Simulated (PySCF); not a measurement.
# C9H12F at 2 levels of theory: results, times and hardware

C9H12F has 22 atoms, and is taken here with a charge of +1 and with spin multiplicity 1. An NMR calculation at the PBE0/def2-SVP level (200 basis functions) needed 32 s in PySCF, on 1 thread of an Intel Xeon at 2.6 GHz. Every run below took under five minutes.

Neighbour distances: C–F 1.38 Å, C–C 1.20 to 1.60 Å, C–H 1.05 to 1.09 Å. NMR calculations, run with PySCF 2.14.0 (with in-house routines). Settings: density fitting. Each one ran with 1 thread of an Intel Xeon at 2.6 GHz.
- PBE (pcSseg-1, 230 functions): 80 s; mean C shielding 81.0 ppm, mean H shielding 27.07 ppm, HOMO–LUMO gap 1.50 eV
- PBE0 (def2-SVP, 200 functions): 32 s; mean C shielding 103.0 ppm, mean H shielding 27.47 ppm, HOMO–LUMO gap 3.60 eV

No ratio is drawn from the two times, since the runs differ in settings.

Each time is the wall time of a single run on a host shared with other jobs, which makes it rough. The results hold for the settings shown, and need not be converged.
